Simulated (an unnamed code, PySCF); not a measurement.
# What LDA and CCSD(T) cost for C3H4O

C3H4O (SMILES CC#CO) has 8 atoms, and is taken here as neutral and with spin multiplicity 1. A run at the CCSD(T)/def2-TZVPP level (180 basis functions) needed 24 s in the unnamed code, on 2 threads of an Intel Xeon Platinum 8488C (Sapphire Rapids). Every run below took under a minute.

Neighbour distances: C–O 1.31 Å, C–C 1.20 to 1.45 Å, O–H 0.96 Å, C–H 1.09 Å. Single points, run with the unnamed code. Hardware for each run: 2 threads of an Intel Xeon Platinum 8488C (Sapphire Rapids).

| Method | Basis | Energy (hartree) | Correlation energy (hartree) | HOMO–LUMO gap (eV) | Dipole (D) | Wall time | Notes |
| --- | --- | --- | --- | --- | --- | --- | --- |
| LDA | def2-TZVPP (180 functions) | −190.31663 | – | 5.18 | – | 0.70 s |  |
| revPBE-D4 | def2-TZVPP (180 functions) | −191.90199 | – | 5.07 | – | 1.1 s |  |
| B97M-V | def2-TZVPP (180 functions) | −191.91940 | – | 5.68 | – | 4.0 s |  |
| r²SCAN-D4 | def2-TZVPP (180 functions) | −191.83136 | – | 6.07 | 1.48 | 2.0 s | also forces |
| CAM-B3LYP-D4 | def2-TZVPP (180 functions) | −191.85514 | – | 9.45 | – | 2.1 s |  |
| HSE06-D4 | def2-TZVPP (180 functions) | −191.71024 | – | 6.54 | – | 1.5 s |  |
| PBE0-D4 | def2-TZVPP (180 functions) | −191.72061 | – | 7.31 | – | 1.5 s |  |
| PBE-QIDH | def2-TZVPP (180 functions) | −191.68562 | – | – | – | 2.6 s | 4 frozen orbitals |
| MP2 | def2-QZVPP (348 functions) | −191.56034 | −0.76094 | – | – | 11 s | 4 frozen orbitals |
| RPA@PBE | def2-TZVPP (180 functions) | −191.87709 | −1.12487 | – | – | 2.5 s | 4 frozen orbitals |
| CCSD(T) | def2-TZVPP (180 functions) | −191.55350 | −0.76256 | – | – | 24 s | 4 frozen orbitals |

With matching settings and hardware, PBE-QIDH/def2-TZVPP took about 2.3 times as long as revPBE-D4/def2-TZVPP, RPA@PBE/def2-TZVPP about 2.1 times and CCSD(T)/def2-TZVPP about 21 times. No ratio to revPBE-D4/def2-TZVPP is drawn for r²SCAN-D4/def2-TZVPP or MP2/def2-QZVPP, since the runs differ in settings.

Another geometry was used too. Neighbour distances: C–O 1.33 Å, C–C 1.19 to 1.47 Å, O–H 0.95 Å, C–H 1.09 Å. Single point, computed with PySCF 2.14.0. Settings: def2-TZVPP (180 functions); sfX2C. G₀W₀@HF result: HOMO–LUMO gap 12.59 eV.

The GW gap is that between quasiparticle levels.

The CCSD(T)/def2-TZVPP run was launched with `dft run in.yaml --threads 2 --pin off --events-out ev --progress --plain --max-ram 4352MiB`.

Each time is the wall time of a single run on a shared host, where other jobs can slow it. The unnamed code was a development build of December 2026, and later builds may differ in speed. Unless noted, its times include a search for a lower state from other starts. The results hold for the settings shown, and need not be converged.
